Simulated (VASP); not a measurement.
# What PBE and r²SCAN cost for CoSb2O4

The system is a crystal of composition CoSb2O4. A run at the r²SCAN level (7 atoms, 6×6×10 k mesh) finished in 27 min in VASP, with 1 MPI rank on an AMD EPYC (Zen 5).

Cell: 7 atoms, space group P4/mmm, edges of 5.523, 5.523 and 3.102 Å, angles of 90°, 13.51 Å³ per atom. Single points with forces, stress and populations, computed with VASP 6.6.1. Settings: a 6×6×10 k mesh; spin-polarised.
- PBE (plane waves to 600 eV with PAW (Co, O, Sb); also fields on a grid): 6.9 min with 1 MPI rank on an Intel Xeon; no gap, pressure −1.0 GPa, largest force 0.031 eV/Å, net moment 1.06 μB
- r²SCAN (plane waves to 660 eV with PAW (Co, O, Sb)): 27 min with 1 MPI rank on an AMD EPYC (Zen 5); no gap, pressure −4.6 GPa, largest force 0.118 eV/Å, net moment 1.05 μB

No ratio is drawn from the two times, since the runs differ in hardware and settings. The time of r²SCAN includes a first step with PBE, which took 7.1 min.

Each step of the r²SCAN run was launched with `mpirun -np 1 vasp_std > vasp.out`.

Each time is the wall time of a single run on a shared host, where other jobs can slow it. Results belong to these settings; their convergence is not shown here.
